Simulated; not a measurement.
# What PBE and RPA@PBE cost for W2Co

W2Co has 3 atoms, and is taken here with a charge of −1 and with spin multiplicity 5, which need not be its ground state. A run at the RPA@PBE/def2-TZVPD level (134 basis functions) finished in 5.5 s, on 4 threads of an Arm Neoverse V2, building on an earlier run. Every run below took under a minute.

Neighbour distances: W–W 2.14 Å, W–Co 2.56 to 2.62 Å. Single points, run with an electronic-structure code. Settings: def2-TZVPD (134 functions); unrestricted; no search from other starts; core potential; started from an earlier run. Hardware for each run: 4 threads of an Arm Neoverse V2.

| Method | Energy (hartree) | Correlation energy (hartree) | Wall time | Notes |
| --- | --- | --- | --- | --- |
| LDA | −1514.13968 | – | 1.6 s |  |
| PBE-D4 | −1516.74830 | – | 7.5 s |  |
| B97M-V | −1516.53288 | – | 32 s |  |
| r²SCAN-D4 | −1516.92293 | – | 16 s |  |
| HF | −1514.04612 | – | 9.0 s |  |
| LC-ωPBE | −1516.59289 | – | 9.5 s |  |
| PBE0-D4 | −1516.59288 | – | 9.5 s |  |
| r²SCANh-D4 | −1516.84534 | – | 18 s |  |
| RPA@PBE | −1515.68545 | −2.02003 | 5.5 s | 5 frozen orbitals |

No ratio to PBE-D4 is drawn for the higher levels, because of a start from an earlier run. The highest filled level lies above zero in at least one run, where the extra charge is then held only by the finite basis. ⟨S²⟩ of the unrestricted determinant reaches 9.63, against 6.00 for a pure spin state.

The RPA@PBE run was launched with `dft run in.yaml --threads 4 --pin off --events-out ev --progress --plain --max-ram 3916MiB`.

Each time is the wall time of a single run on a host shared with other jobs, which makes it rough. The times of the program are those of a development build of December 2026. Results belong to these settings; their convergence is not shown here.
